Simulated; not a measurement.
# What PBE and CCSD(T) cost for CH2OSi

CH2OSi has 5 atoms, and is taken here as neutral and with spin multiplicity 1. A run at the CCSD(T)/def2-TZVPP level (132 basis functions) finished in 8.0 s, on 2 threads of an Arm Neoverse V2. Every run below took under ten seconds.

Neighbour distances: Si–C 1.71 Å, C–O 1.46 Å, O–H 0.96 Å, C–H 1.08 Å. Single points, computed with an electronic-structure code. Settings: def2-TZVPP (132 functions). Each run used 2 threads of an Arm Neoverse V2.
- PBE-D4: 1.0 s; energy −403.69821 hartree
- r²SCAN-D4: 2.0 s; energy −403.87659 hartree
- B3LYP-D4: 1.1 s; energy −403.99460 hartree
- PBE0-D4: 1.1 s; energy −403.71757 hartree, HOMO–LUMO gap 4.17 eV
- ωB97M-V: 3.9 s; energy −403.91365 hartree
- CCSD(T) (7 frozen orbitals): 8.0 s; energy −403.30755 hartree, correlation energy −0.54908 hartree

On like hardware and at like settings, r²SCAN-D4 took about 2.0 times as long as PBE-D4, ωB97M-V about 3.9 times and CCSD(T) about 8.0 times.

The CCSD(T) run was launched with `dft run in.yaml --threads 2 --pin off --events-out ev --progress --plain --max-ram 4352MiB`.

Times are wall-clock times, each measured once on a shared host, where other jobs can slow it. The program was a development build of December 2026, and later builds may differ in speed. Unless noted, its times include a search for a lower state from other starts. The results hold for the settings shown, and need not be converged.
